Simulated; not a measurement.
# C6H13Cl at 8 levels of theory: results, times and hardware

C6H13Cl has 20 atoms, and is taken here with a charge of +1 and with spin multiplicity 2. A run at the CCSD(T)/def2-TZVPP level (410 basis functions) needed 6.9 min, on one NVIDIA H100 GPU and 2 threads of an AMD EPYC 7R13 (Zen 3).

Neighbour distances: C–Cl 1.81 Å, C–C 1.51 to 1.52 Å, C–H 1.09 to 1.10 Å. Single points, computed with an electronic-structure code. Settings: unrestricted. Hardware for each run: one NVIDIA H100 GPU and 2 threads of an AMD EPYC 7R13 (Zen 3).

| Method | Basis | Energy (hartree) | Correlation energy (hartree) | Wall time | Notes |
| --- | --- | --- | --- | --- | --- |
| PBE-D4 | def2-TZVPP (410 functions) | −695.91027 | – | 25 s |  |
| r²SCAN-D4 | def2-TZVPP (410 functions) | −696.24075 | – | 31 s |  |
| B3LYP-D4 | def2-TZVPP (410 functions) | −696.45817 | – | 18 s |  |
| PBE0-D4 | def2-TZVPP (410 functions) | −695.97364 | – | 27 s |  |
| ωB97M-V | def2-TZVPP (410 functions) | −696.22957 | – | 24 s |  |
| B2PLYP | def2-TZVPP (410 functions) | −696.03314 | – | 22 s | 11 frozen orbitals |
| MP2 | def2-QZVPP (802 functions) | −695.34181 | −1.28457 | 46 s | 11 frozen orbitals |
| CCSD(T) | def2-TZVPP (410 functions) | −695.37894 | −1.34573 | 6.9 min | 11 frozen orbitals |

No ratio to PBE-D4/def2-TZVPP is drawn for the higher levels, because of different settings or searches for a lower state.

The CCSD(T)/def2-TZVPP run was launched with `dft run in.yaml --threads 2 --pin off --events-out ev --progress --plain --max-ram 32768MiB --backend cuda --devices 0, --max-vram 18GiB`.

Times are wall-clock times, each measured once on a shared host, where other jobs can slow it. Other jobs may have used the GPU too. The times of the program are those of a development build of December 2026. Unless noted, its times include a search for a lower state from other starts. The results hold for the settings shown, and need not be converged.
